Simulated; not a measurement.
# Timings for C5H10Cl2: r²SCAN, CCSD(T) and more

C5H10Cl2 (SMILES CCC(Cl)C(C)Cl) has 17 atoms, and is taken here as neutral and with spin multiplicity 1. A run at the CCSD(T)/def2-SVP level (156 basis functions) needed 45 s, on 4 threads of an Arm Neoverse V1. Every run below took under a minute.

Neighbour distances: C–Cl 1.83 Å, C–C 1.52 to 1.53 Å, C–H 1.10 Å. Single points, run with an electronic-structure code. Each one ran with 4 threads of an Arm Neoverse V1.

| Method | Basis | Energy (hartree) | Correlation energy (hartree) | Wall time | Notes |
| --- | --- | --- | --- | --- | --- |
| MP2 | def2-TZVPP (379 functions) | −1115.52454 | −1.25784 | 14 s | 15 frozen orbitals |
| CCSD(T) | def2-SVP (156 functions) | −1114.84553 | −1.10598 | 45 s | 15 frozen orbitals |

No cost ratio is given, since the runs differ in settings.

Another geometry was used too. Neighbour distances: C–Cl 1.79 to 1.80 Å, C–C 1.52 to 1.53 Å, C–H 1.09 Å. Single point, computed with an electronic-structure code. Settings: def2-SVP (156 functions); no search from other starts. r²SCAN-D4 took 2.6 s on 4 threads of an Arm Neoverse V1. Result: energy −1116.35371 hartree.

The CCSD(T)/def2-SVP run was launched with `dft run input.yaml --threads 4 --pin off --max-ram 7830MiB --events-out events.jsonl --progress --plain --runs-dir runs`.

Each time is the wall time of a single run on a host shared with other jobs, which makes it rough. The program was a development build of December 2026, and later builds may differ in speed. Unless noted, its times include a search for a lower state from other starts. Results belong to these settings; their convergence is not shown here.
